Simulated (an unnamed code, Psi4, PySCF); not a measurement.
C2H2O2 at 23 levels of theory: results, times and hardware

C2H2O2 has 6 atoms, and is taken here as neutral and with spin multiplicity 1. A run at the CCSD(T)/cc-pVQZ level (280 basis functions) finished in 10 s in the unnamed code, on one NVIDIA H100 GPU and 2 threads of an AMD EPYC 7R13 (Zen 3).

Neighbour distances: C–O 1.22 Å, C–C 1.51 Å, C–H 1.11 Å. Single points, run with the unnamed code.

Method          Basis                    Energy (hartree)  Correlation energy (hartree)  Wall time  Hardware                                            Notes
PBE             cc-pVQZ (280 functions)  −227.67640        –                             18 s       1 × NVIDIA H100 + 2 threads, AMD EPYC 7R13 (Zen 3)  unrestricted
revPBE          cc-pVQZ (280 functions)  −227.86507        –                             18 s       1 × NVIDIA H100 + 2 threads, AMD EPYC 7R13 (Zen 3)  unrestricted
r²SCAN          cc-pVQZ (280 functions)  −227.80354        –                             19 s       1 × NVIDIA H100 + 2 threads, AMD EPYC 7R13 (Zen 3)  unrestricted
HF              cc-pVQZ (280 functions)  −226.69026        –                             29 s       1 thread, AMD EPYC 7R13 (Zen 3)                     unrestricted
B3LYP           cc-pVQZ (280 functions)  −227.92791        –                             17 s       1 × NVIDIA H100 + 2 threads, AMD EPYC 7R13 (Zen 3)  unrestricted
PBE0            cc-pVQZ (280 functions)  −227.66817        –                             16 s       1 × NVIDIA H100 + 2 threads, AMD EPYC 7R13 (Zen 3)  unrestricted
ωB97M-V         cc-pVQZ (280 functions)  −227.85413        –                             17 s       1 × NVIDIA H100 + 2 threads, AMD EPYC 7R13 (Zen 3)  unrestricted
B2PLYP          cc-pVQZ (280 functions)  −227.78225        –                             19 s       1 × NVIDIA H100 + 2 threads, AMD EPYC 7R13 (Zen 3)  4 frozen orbitals; unrestricted
RPA@PBE         cc-pVQZ (280 functions)  −227.93064        −1.29108                      21 s       1 × NVIDIA H100 + 2 threads, AMD EPYC 7R13 (Zen 3)  4 frozen orbitals; unrestricted
SC-NEVPT2(8,8)  cc-pVDZ (66 functions)   −227.20152        –                             8.0 s      1 thread, AMD EPYC 7R13 (Zen 3)                     frozen core
CCSD(T)         cc-pVQZ (280 functions)  −227.55437        −0.86410                      10 s       1 × NVIDIA H100 + 2 threads, AMD EPYC 7R13 (Zen 3)  4 frozen orbitals; unrestricted
CCSDT(Q)        STO-3G (22 functions)    −223.86026        −0.27458                      12 s       1 thread, AMD EPYC 7R13 (Zen 3)                     4 frozen orbitals; unrestricted
CCSDTQ          STO-3G (22 functions)    −223.86032        −0.27463                      4.2 min    1 thread, AMD EPYC 7R13 (Zen 3)                     4 frozen orbitals; unrestricted

No ratio to PBE/cc-pVQZ is drawn for the higher levels, because of different hardware or settings or searches for a lower state. Some correlated runs don't start from the lowest Hartree–Fock determinant. ⟨S²⟩ of the unrestricted determinant reaches 0.42, against 0.00 for a pure spin state. The T1 diagnostic reaches 0.060, so coupled cluster is less dependable here than usual. A busy host probably lengthened several of these runs.

Another geometry was used too. Neighbour distances: C–O 1.20 Å, C–C 1.52 Å, C–H 1.11 Å. Single points, computed with Psi4 1.11. Settings: aug-cc-pVDZ (110 functions).

Method      Energy (hartree)  Correlation energy (hartree)  HOMO–LUMO gap (eV)  Hardware                                               Notes
PBE         −227.60617        –                             1.96                1 thread, AMD EPYC 9R45 (Zen 5)
r²SCAN      −227.73435        –                             2.40                1 thread, AMD EPYC 9R45 (Zen 5)                        also forces
HF          −226.62718        –                             12.90               1 thread, AMD EPYC 7R43 (Zen 3)                        also forces
PBE0        −227.60308        –                             4.69                1 thread, Intel Xeon Platinum 8488C (Sapphire Rapids)  also forces
DSD-PBEP86  −227.43771        –                             –                   1 thread, Intel Xeon Platinum 8259CL (Cascade Lake)    4 frozen orbitals; density fitting for correlation
MP2         −227.27139        −0.64420                      –                   1 thread, AMD EPYC 7R43 (Zen 3)                        4 frozen orbitals
MP3         −227.27759        −0.65040                      –                   1 thread, Intel Xeon Platinum 8259CL (Cascade Lake)    4 frozen orbitals
CCSD        −227.28874        −0.66156                      –                   1 thread, AMD EPYC 7R43 (Zen 3)                        4 frozen orbitals

MP2 gives 97 % of the correlation energy of CCSD.

Another geometry was used too. Neighbour distances: C–O 1.20 Å, C–C 1.52 Å, C–H 1.12 Å. Single points, run with PySCF 2.14.0 (with in-house routines). Settings: ma-def2-TZVP (152 functions); density fitting. Each run used 1 thread of an Arm Neoverse V1.

Method         Energy (hartree)  HOMO–LUMO gap (eV)
PBE-D3(BJ)     −227.67129        1.98
r²SCAN-D3(BJ)  −227.79699        2.41
HF             −226.68635        12.91
B3LYP-D3(BJ)   −227.92613        4.23

No ratio to PBE-D3(BJ) is drawn for r²SCAN-D3(BJ) or B3LYP-D3(BJ), because of different settings or a very short run.

Neighbour distances at the start: C–O 1.21 Å, C–C 1.53 Å, C–H 1.13 Å. Geometry optimisations, run with the unnamed code.

Method     Basis                       Energy (hartree)  Wall time  Hardware                                                 Notes
PBE-D4     def2-SVP (66 functions)     −227.40479        18 s       2 threads, Intel Xeon at 2.5 GHz (Skylake/Cascade Lake)
r²SCAN-D4  def2-TZVPP (152 functions)  −227.79678        28 s       4 threads, Intel Xeon at 2.5 GHz (Skylake/Cascade Lake)
B3LYP-D4   def2-TZVPP (152 functions)  −227.92510        27 s       4 threads, Intel Xeon at 2.5 GHz (Skylake/Cascade Lake)
B2PLYP     def2-TZVPP (152 functions)  −227.75838        1.7 min    4 threads, Intel Xeon at 2.5 GHz (Skylake/Cascade Lake)  4 frozen orbitals

No ratio to PBE-D4/def2-SVP is drawn for r²SCAN-D4/def2-TZVPP, B3LYP-D4/def2-TZVPP or B2PLYP/def2-TZVPP, since the runs differ in hardware and settings.

The CCSD(T)/cc-pVQZ run was launched with:
    dft run in.yaml --threads 2 --pin off --events-out ev --progress --plain --max-ram 34560MiB --backend cuda --devices 0, --max-vram 37GiB

Times are wall-clock times, each measured once on a shared host, where other jobs can slow it. Other jobs may have used the GPU too. The unnamed code was a development build of December 2026, and later builds may differ in speed. Unless noted, its times include a search for a lower state from other starts. Results belong to these settings; their convergence is not shown here.
